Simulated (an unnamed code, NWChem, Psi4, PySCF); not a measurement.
# What PBE and CCSD(T) cost for AlHOF2

AlHOF2 (SMILES [OH][Al]([F])[F]) has 5 atoms, and is taken here as neutral and with spin multiplicity 1. A run at the CCSD(T)/def2-QZVPP level (271 basis functions) finished in 7.0 s in the unnamed code, on one NVIDIA H100 GPU and 2 threads of an AMD EPYC 7R13 (Zen 3).

Neighbour distances: Al–F 1.63 to 1.64 Å, Al–O 1.67 Å, O–H 0.96 Å. The geometry need not be a minimum. Single points, computed with the unnamed code.

| Method | Basis | Energy (hartree) | Correlation energy (hartree) | HOMO–LUMO gap (eV) | Wall time | Hardware | Notes |
| --- | --- | --- | --- | --- | --- | --- | --- |
| LDA | def2-TZVPP (149 functions) | −515.43427 | – | – | 0.25 s | 8 threads, Intel Xeon Platinum 8488C (Sapphire Rapids) |  |
| PBE-D4 | def2-TZVPP (149 functions) | −517.88629 | – | – | 0.30 s | 8 threads, Intel Xeon Platinum 8488C (Sapphire Rapids) |  |
| B97M-V | def2-TZVPP (149 functions) | −518.13516 | – | – | 0.80 s | 8 threads, Intel Xeon Platinum 8488C (Sapphire Rapids) |  |
| r²SCAN-D4 | def2-TZVPP (149 functions) | −518.15052 | – | – | 0.60 s | 8 threads, Intel Xeon Platinum 8488C (Sapphire Rapids) |  |
| B3LYP-D4 | def2-TZVPP (149 functions) | −518.32060 | – | – | 0.45 s | 8 threads, Intel Xeon Platinum 8488C (Sapphire Rapids) |  |
| PBE0-D4 | def2-TZVPP (149 functions) | −517.90614 | – | 8.86 | 0.40 s | 8 threads, Intel Xeon Platinum 8488C (Sapphire Rapids) |  |
| ωB97M-V | def2-TZVPP (149 functions) | −518.21243 | – | – | 0.95 s | 8 threads, Intel Xeon Platinum 8488C (Sapphire Rapids) |  |
| PBE-QIDH | def2-TZVPP (149 functions) | −517.79104 | – | – | 0.65 s | 8 threads, Intel Xeon Platinum 8488C (Sapphire Rapids) | 8 frozen orbitals |
| MP2 | def2-QZVPP (271 functions) | −517.51262 | −0.89229 | – | 1.6 s | 8 threads, Intel Xeon Platinum 8488C (Sapphire Rapids) | 8 frozen orbitals |
| RPA@PBE | def2-TZVPP (149 functions) | −517.76595 | −1.21579 | – | 0.65 s | 8 threads, Intel Xeon Platinum 8488C (Sapphire Rapids) | 8 frozen orbitals |
| CCSD(T) | def2-TZVPP (149 functions) | −517.44024 | −0.84157 | – | 3.4 s | 8 threads, Intel Xeon Platinum 8488C (Sapphire Rapids) | 8 frozen orbitals |
| CCSD(T) | def2-QZVPP (271 functions) | −517.53559 | −0.91527 | – | 7.0 s | 1 × NVIDIA H100 + 2 threads, AMD EPYC 7R13 (Zen 3) | 8 frozen orbitals |

No ratio to PBE-D4/def2-TZVPP is drawn for the higher levels, because of different hardware or settings or a very short run. MP2/def2-QZVPP gives 97 % of the correlation energy of CCSD(T)/def2-QZVPP.

Neighbour distances: Al–F 1.63 to 1.64 Å, Al–O 1.67 Å, O–H 0.96 Å. Single points, run with Psi4 1.11.

| Method | Basis | Energy (hartree) | Correlation energy (hartree) | HOMO–LUMO gap (eV) | Dipole (D) | Notes |
| --- | --- | --- | --- | --- | --- | --- |
| M06-L | 6-311+G** (102 functions) | −518.19108 | – | 7.01 | 2.07 | also forces |
| ωB97X-D | aug-pcseg-1 (105 functions) | −518.62153 | – | 12.24 | 1.93 | DKH3 |
| CISD | cc-pV(D+d)Z (70 functions) | −517.02853 | −0.56223 | – | – | 8 frozen orbitals |

No ratio to M06-L/6-311+G** is drawn for ωB97X-D/aug-pcseg-1 or CISD/cc-pV(D+d)Z, since the runs differ in hardware and settings.

The geometry is the same as just above. Single points, run with NWChem 7.3.0.

| Method | Basis | Energy (hartree) | Dipole (D) |
| --- | --- | --- | --- |
| PBE-D3(BJ) | 6-31+G* | −517.72999 | – |
| r²SCAN | STO-3G (25 functions) | −511.05744 | 1.20 |
| PBE0 | pcseg-2 (138 functions) | −517.90480 | 2.02 |

No ratio to PBE-D3(BJ)/6-31+G* is drawn for r²SCAN/STO-3G or PBE0/pcseg-2, since the runs differ in hardware and settings.

Neighbour distances: Al–F 1.63 to 1.64 Å, Al–O 1.67 Å, O–H 0.96 Å. Single points, run with PySCF 2.14.0. Settings: def2-TZVPP (149 functions); density fitting. Hardware for each run: 1 thread of an Arm Neoverse N1.

| Method | Energy (hartree) | Correlation energy (hartree) | HOMO–LUMO gap (eV) | Dipole (D) | Notes |
| --- | --- | --- | --- | --- | --- |
| PBE-D4 | −517.88636 | – | 6.23 | 1.92 |  |
| r²SCAN-D4 | −518.15061 | – | 7.15 | 1.95 |  |
| B3LYP-D4 | −518.32066 | – | 8.20 | 1.97 |  |
| B2PLYP | −518.03407 | – | – | – | 8 frozen orbitals |
| CCSD(T) | −517.44072 | −0.84211 | – | – | 8 frozen orbitals |

The CCSD(T)/def2-QZVPP run was launched with `dft run in.yaml --threads 2 --pin off --events-out ev --progress --plain --max-ram 22528MiB --backend cuda --devices 0, --max-vram 18GiB`.

Each time is the wall time of a single run on a host shared with other jobs, which makes it rough. Other jobs may have used the GPU too. The unnamed code was a development build of December 2026, and later builds may differ in speed. Unless noted, its times include a search for a lower state from other starts. Results belong to these settings; their convergence is not shown here.
